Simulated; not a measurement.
# The cost of calculations on CH3Ge

CH3Ge has 5 atoms, and is taken here as neutral and with spin multiplicity 4, which need not be its ground state. A run at the CCSDT(Q)/cc-pVDZ level (56 basis functions) finished in 49 s, on 1 thread of an Arm Neoverse V2. Every run below took under a minute.

Neighbour distances: Ge–C 1.88 Å, Ge–H 1.58 Å, C–H 1.09 Å. Single points, computed with an electronic-structure code. Settings: unrestricted.

| Method | Basis | Energy (hartree) | Correlation energy (hartree) | Dipole (D) | Wall time | Hardware | Notes |
| --- | --- | --- | --- | --- | --- | --- | --- |
| BLYP | cc-pVDZ (56 functions) | −2116.72561 | – | – | 1.6 s | 1 thread, Arm Neoverse V2 |  |
| PBE | cc-pVDZ (56 functions) | −2116.32279 | – | – | 1.5 s | 1 thread, Arm Neoverse V2 |  |
| r²SCAN | cc-pVDZ (56 functions) | −2116.66986 | – | 0.88 | 4.4 s | 1 thread, Arm Neoverse V2 | also forces |
| HF | cc-pVDZ (56 functions) | −2114.81828 | – | – | 0.75 s | 1 thread, Arm Neoverse V2 |  |
| B3LYP | cc-pVDZ (56 functions) | −2116.74581 | – | – | 2.1 s | 1 thread, Arm Neoverse V2 |  |
| CAM-B3LYP | cc-pVDZ (56 functions) | −2116.79030 | – | – | 2.5 s | 1 thread, Arm Neoverse V2 |  |
| PBE0 | cc-pVDZ (56 functions) | −2116.39037 | – | 0.86 | 2.6 s | 1 thread, Arm Neoverse V2 | also forces |
| B2PLYP | cc-pVDZ (56 functions) | −2116.23084 | – | – | 2.2 s | 1 thread, Arm Neoverse V2 | 15 frozen orbitals |
| MP2 | cc-pVDZ (56 functions) | −2114.99390 | −0.17562 | – | 0.72 s | 1 thread, Arm Neoverse V2 | 15 frozen orbitals |
| RPA@PBE | cc-pVDZ (56 functions) | −2115.13863 | −0.34690 | – | 2.0 s | 1 thread, Arm Neoverse V2 | 15 frozen orbitals |
| CCSD(T) | cc-pVDZ (56 functions) | −2115.05193 | −0.23365 | – | 15 s | 1 thread, Arm Neoverse V2 | 10 frozen orbitals; also forces |
| CCSD(T) | cc-pVTZ (115 functions) | −2115.16281 | −0.25936 | – | 4.5 s | 1 × NVIDIA H100 + 2 threads, AMD EPYC 7R13 (Zen 3) | 15 frozen orbitals; also forces |
| CCSDT(Q) | cc-pVDZ (56 functions) | −2115.03385 | −0.21557 | – | 49 s | 1 thread, Arm Neoverse V2 | 15 frozen orbitals |

No ratio to PBE/cc-pVDZ is drawn for the higher levels, because of different hardware or settings or searches for a lower state.

The CCSDT(Q)/cc-pVDZ run was launched with `dft run in.yaml --threads 1 --pin off --events-out ev --progress --plain --max-ram 2393MiB`.

Each time is the wall time of a single run on a shared host, where other jobs can slow it. Other jobs may have used the GPU too. The times of the program are those of a development build of December 2026. Unless noted, its times include a search for a lower state from other starts. The results hold for the settings shown, and need not be converged.
